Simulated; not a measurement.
# What LDA and r²SCAN cost for Ti6B12H

The system is a supercell of composition Ti6B12H. A run at the r²SCAN level (19 atoms, 4×4×3 k mesh) finished in 2.6 s, on 8 threads of an AMD EPYC 7R43 (Zen 3).

Cell: 19 atoms, edges of 5.251, 5.251 and 6.448 Å, angles of 90°, 90° and 120°, 8.10 Å³ per atom. Single points with forces, computed with an electronic-structure code. Settings: a 4×4×3 k mesh; no spin polarisation. Each run used 8 threads of an AMD EPYC 7R43 (Zen 3).

| Method | Basis | Gap (eV) | Largest force (eV/Å) | Wall time |
| --- | --- | --- | --- | --- |
| LDA | PAW (an earlier set), 420 eV | none | 0.033 | 1.5 s |
| PBEsol | PAW (an earlier set), 420 eV | none | 0.056 | 1.6 s |
| r²SCAN | PAW (an earlier set), 500 eV | none | 0.056 | 2.6 s |

No ratio to LDA is drawn for r²SCAN, since the runs differ in settings.

The r²SCAN run was launched with `dft run input.yaml --threads 8 --pin off --max-ram 19783MiB --backend cpu --events-out ev --progress --plain --runs-dir out`.

Times are wall-clock times, each measured once on a host shared with other jobs, which makes it rough. The program was a development build of December 2026, and later builds may differ in speed. The results hold for the settings shown, and need not be converged.
